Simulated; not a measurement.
# GeS2 at 10 levels of theory: results, times and hardware

GeS2 has 3 atoms, and is taken here as neutral and with spin multiplicity 5, which need not be its ground state. A run at the CCSD(T)/def2-TZVPP level (132 basis functions) finished in 8.0 s, on 4 threads of an Arm Neoverse V2, building on an earlier run.

Neighbour distances: Ge–S 2.37 Å. Single points, run with an electronic-structure code. Settings: unrestricted; no search from other starts. Each run used 4 threads of an Arm Neoverse V2.

| Method | Basis | Energy (hartree) | Correlation energy (hartree) | Wall time | Notes |
| --- | --- | --- | --- | --- | --- |
| PBE-D4 | def2-TZVP (122 functions) | −2872.62931 | – | 4.3 s | started from an earlier run |
| r²SCAN-D4 | def2-TZVP (122 functions) | −2873.21522 | – | 6.5 s | started from an earlier run |
| HF | STO-3G (36 functions) | −2837.96730 | – | 0.35 s |  |
| B3LYP-D4 | def2-TZVP (122 functions) | −2873.36097 | – | 2.9 s | started from an earlier run |
| BHLYP-D4 | def2-TZVP (122 functions) | −2873.26225 | – | 3.0 s | started from an earlier run |
| r²SCANh-D4 | def2-TZVP (122 functions) | −2873.20346 | – | 6.5 s | started from an earlier run |
| B2PLYP | def2-TZVP (122 functions) | −2872.65120 | – | 2.9 s | 19 frozen orbitals; started from an earlier run |
| MP2 | def2-TZVP (122 functions) | −2870.84957 | −0.47527 | 1.2 s | 19 frozen orbitals; started from an earlier run |
| RPA@PBE | def2-TZVP (122 functions) | −2871.14736 | −0.85649 | 3.6 s | 19 frozen orbitals; started from an earlier run |
| CCSD(T) | def2-TZVPP (132 functions) | −2870.92250 | −0.54811 | 8.0 s | 19 frozen orbitals; started from an earlier run |

No ratio to PBE-D4/def2-TZVP is drawn for the higher levels, because of different settings or a start from an earlier run.

The CCSD(T)/def2-TZVPP run was launched with `dft run in.yaml --threads 4 --pin off --events-out ev --progress --plain --max-ram 3916MiB`.

Each time is the wall time of a single run on a shared host, where other jobs can slow it. The times of the program are those of a development build of December 2026. Results belong to these settings; their convergence is not shown here.
